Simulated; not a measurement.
# What PBE and HSE06 cost for BaHOBr

The system is a crystal of composition BaHOBr. A run at the HSE06 level (16 atoms, 2×4×2 k mesh) needed 2.7 min, on one NVIDIA H100 GPU and 2 threads of an AMD EPYC 7R13 (Zen 3). Every run below took under five minutes.

Cell: 16 atoms, space group Pnma, edges of 7.605, 4.392 and 10.510 Å, angles of 90°, 21.94 Å³ per atom. Single points with forces, stress and bands on a path, computed with an electronic-structure code. Settings: no spin polarisation. Each run used one NVIDIA H100 GPU and 2 threads of an AMD EPYC 7R13 (Zen 3).
- PBE (plane waves to 420 eV with PAW; 4×6×4 mesh): 76 s; gap 4.38 eV, pressure 1.0 GPa, largest force 0.426 eV/Å
- r²SCAN (plane waves to 500 eV with PAW; 4×6×4 mesh): 40 s; gap 5.06 eV, pressure 0.0 GPa, largest force 0.002 eV/Å
- HSE06 (plane waves to 420 eV with PAW; 2×4×2 mesh): 2.7 min; gap 5.75 eV, pressure 0.1 GPa, largest force 0.169 eV/Å
- PBE0 (plane waves to 420 eV with PAW; 2×4×2 mesh): 3.2 min; gap 6.46 eV, pressure 0.0 GPa, largest force 0.167 eV/Å

No ratio to PBE is drawn for r²SCAN, HSE06 or PBE0, since the runs differ in settings. A busy host probably lengthened the run of r²SCAN.

Starting cell: 16 atoms, space group Pnma, edges of 7.635, 4.401 and 10.849 Å, angles of 90°, 22.78 Å³ per atom. Relaxation of cell and atoms, run with an electronic-structure code. Settings: plane waves to 500 eV with PAW; a 4×6×2 k mesh; no spin polarisation. r²SCAN took 43 s on one NVIDIA H100 GPU and 2 threads of an AMD EPYC 7R13 (Zen 3). Result: relaxed volume 21.94 Å³/atom, gap 5.06 eV.

A busy host probably lengthened the run of r²SCAN.

Each time is the wall time of a single run on a host shared with other jobs, which makes it rough. Other jobs may have used the GPU too. The program was a development build of December 2026, and later builds may differ in speed. Gaps are read on the k mesh, which can miss the band edges. Results belong to these settings; their convergence is not shown here.
